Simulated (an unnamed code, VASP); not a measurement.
# What r²SCAN cost for Cd3ZnS4

The system is a crystal of composition Cd3ZnS4. A relaxation of cell and atoms at the r²SCAN+rVV10 level (8 atoms, 6×6×6 k mesh) needed 70 min in VASP, with 1 MPI rank on an AMD EPYC (Zen 5).

Starting cell: 8 atoms, space group I-43m, edges of 5.771 Å, angles of 109.5°, 18.50 Å³ per atom. Relaxation of cell and atoms, computed with VASP 6.6.1. Settings: plane waves to 550 eV with PAW (Cd, S, Zn); a 6×6×6 k mesh; no spin polarisation. r²SCAN+rVV10 took 70 min with 1 MPI rank on an AMD EPYC (Zen 5). Result: relaxed volume 18.94 Å³/atom, gap 0.21 eV.

The time of r²SCAN+rVV10 includes a first relaxation with PBE, which took 8.2 min.

Starting cell: 16 atoms, space group P1, edges of 11.526, 5.705 and 5.796 Å, angles of 108.4°, 110.8° and 108.8°, 18.41 Å³ per atom. Relaxation of cell and atoms, run with the unnamed code. Settings: plane waves to 420 eV with PAW; a 4×4×4 k mesh; no spin polarisation. PBEsol result: relaxed volume 23.18 Å³/atom, gap 1.19 eV.

Each step of the r²SCAN+rVV10 run was launched with `mpirun -np 1 vasp_std > vasp.out`.

Each time is the wall time of a single run on a host shared with other jobs, which makes it rough. Gaps are read on the k mesh, which can miss the band edges. Results belong to these settings; their convergence is not shown here.
